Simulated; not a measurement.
Timings for NbO3: PBE, CCSD(T) and more

NbO3 has 4 atoms, and is taken here with a charge of −1 and with spin multiplicity 1. A run at the CCSD(T)/def2-TZVPPD level (176 basis functions) finished in 59 s, on 4 threads of an Arm Neoverse V1, building on an earlier run. Every run below took under a minute.

Neighbour distances: Nb–O 1.71 to 1.81 Å, O–O 1.33 Å. Single points, computed with an electronic-structure code. Settings: no search from other starts; core potential; started from an earlier run. Hardware for each run: 4 threads of an Arm Neoverse V1.

Method        Basis                        Energy (hartree)  Correlation energy (hartree)  HOMO–LUMO gap (eV)  Wall time  Notes
PBE-D4        def2-TZVPD (160 functions)   −282.56897        –                             1.00                1.4 s      also forces
revPBE-D4     def2-TZVPD (160 functions)   −282.75669        –                             1.01                1.1 s
r²SCAN-D4     def2-TZVPD (160 functions)   −282.66551        –                             1.21                2.3 s
CAM-B3LYP-D4  def2-TZVPD (160 functions)   −282.61178        –                             4.65                1.7 s
PBE0-D4       def2-TZVPD (160 functions)   −282.47844        –                             2.57                1.4 s
CCSD(T)       def2-TZVPPD (176 functions)  −282.20364        −1.25511                      –                   59 s       3 frozen orbitals

No ratio to PBE-D4/def2-TZVPD is drawn for the higher levels, since the runs differ in settings. The highest filled level lies above zero in at least one run, where the extra charge is then held only by the finite basis.

The CCSD(T)/def2-TZVPPD run was launched with:
    dft run in.yaml --threads 4 --pin off --events-out ev --progress --plain --max-ram 3916MiB

Times are wall-clock times, each measured once on a shared host, where other jobs can slow it. The times of the program are those of a development build of December 2026. Results belong to these settings; their convergence is not shown here.
